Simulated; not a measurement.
The cost of calculations on Zn4O4

Zn4O4 has 8 atoms, and is taken here as neutral and with spin multiplicity 3, which need not be its ground state. A run at the PBE0-D4/def2-SVP level (180 basis functions) needed 20 s, on 4 threads of an Arm Neoverse V1. Every run below took under a minute.

Neighbour distances: Zn–Zn 2.82 Å, Zn–O 1.78 Å. Single points, run with an electronic-structure code. Settings: def2-SVP (180 functions); unrestricted; no search from other starts. Hardware for each run: 4 threads of an Arm Neoverse V1.

Method     Energy (hartree)  Wall time  Notes
PBE-D4     −7415.85143       7.5 s      started from an earlier run
r²SCAN-D4  −7417.04020       20 s       started from an earlier run
PBE0-D4    −7415.89124       20 s

No ratio to PBE-D4 is drawn for r²SCAN-D4 or PBE0-D4, because of different settings or a start from an earlier run.

The PBE0-D4 run was launched with:
    dft run in.yaml --threads 4 --pin off --events-out ev --progress --plain --max-ram 4787MiB

Each time is the wall time of a single run on a host shared with other jobs, which makes it rough. The times of the program are those of a development build of December 2026. Results belong to these settings; their convergence is not shown here.
